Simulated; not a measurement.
# How long does CCSD(T) take for CH5AlGe?

CH5AlGe (SMILES [CH3][AlH][GeH]) has 8 atoms, and is taken here as neutral and with spin multiplicity 1. A run at the CCSD(T)/def2-TZVP level (146 basis functions) took 8.4 s, on 2 threads of an Intel Xeon 6975P-C (Granite Rapids). Every run below took under ten seconds.

Neighbour distances include: Al–Ge 2.55 Å, Al–C 1.97 Å, Ge–H 1.62 Å, Al–H 1.60 Å. Single points, computed with an electronic-structure code. Each one ran with 2 threads of an Intel Xeon 6975P-C (Granite Rapids).
- PBE0 (def2-TZVPD, 179 functions; also forces): 2.8 s; energy −2360.08953 hartree, HOMO–LUMO gap 2.83 eV, dipole 0.74 D
- CCSD(T) (def2-TZVP, 146 functions; 15 frozen orbitals): 8.4 s; energy −2358.57382 hartree, correlation energy −0.53313 hartree

No cost ratio is given, since the runs differ in settings.

Another geometry was used too. Neighbour distances include: Al–Ge 2.49 Å, Al–C 2.00 Å, Ge–H 1.64 Å, Al–H 1.57 Å. Single point, computed with an electronic-structure code. Settings: def2-SVP (89 functions); no search from other starts. r²SCAN-D4 took 0.74 s on 2 threads of an Intel Xeon 6975P-C (Granite Rapids). Result: energy −2360.06222 hartree, HOMO–LUMO gap 1.40 eV.

The CCSD(T)/def2-TZVP run was launched with `dft run input.yaml --threads 2 --pin off --max-ram 4350MiB --events-out events.jsonl --progress --plain --runs-dir runs`.

Times are wall-clock times, each measured once on a host shared with other jobs, which makes it rough. The times of the program are those of a development build of December 2026. Unless noted, its times include a search for a lower state from other starts. Results belong to these settings; their convergence is not shown here.
